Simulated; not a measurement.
# Timings for CdGa47N48: PBE, HSE06 and more

The system is a supercell of composition CdGa47N48. A run at the HSE06 level (96 atoms, 1×1×1 shifted k mesh) needed 1.9 min, on one NVIDIA H100 GPU and 4 threads of an AMD EPYC 7R13 (Zen 3), building on an earlier run. Every run below took under five minutes.

Cell: 96 atoms, edges of 11.150, 11.150 and 10.487 Å, angles of 90°, 90° and 120°, 11.76 Å³ per atom. Single points with forces, computed with an electronic-structure code. Settings: a 1×1×1 shifted k mesh; spin-polarised; total moment held. Each one ran with one NVIDIA H100 GPU and 4 threads of an AMD EPYC 7R13 (Zen 3).
- PBE (plane waves to 420 eV with PAW (an earlier set); started from an earlier run): 6.0 s; gap 0.09 eV, largest force 0.013 eV/Å, net moment 1.00 μB
- r²SCAN (plane waves to 500 eV with PAW (an earlier set)): 8.0 s; gap 0.16 eV, largest force 0.098 eV/Å, net moment 1.00 μB
- HSE06 (plane waves to 420 eV with PAW (an earlier set); started from an earlier run; also populations, field gradients and analysis of states): 1.9 min; gap 0.58 eV, largest force 0.324 eV/Å, net moment 1.00 μB

No ratio to PBE is drawn for r²SCAN or HSE06, since the runs differ in settings. From PBE to HSE06 the gap goes from 0.09 to 0.58 eV. At one k point in this cell, the results of HSE06 may be off.

Times are wall-clock times, each measured once on a shared host, where other jobs can slow it. Other jobs may have used the GPU too. The times of the program are those of a development build of December 2026. With spin, its times can include a search for a lower state. Gaps lie between the cell's highest filled and lowest empty level on the k mesh. Results belong to these settings; their convergence is not shown here.
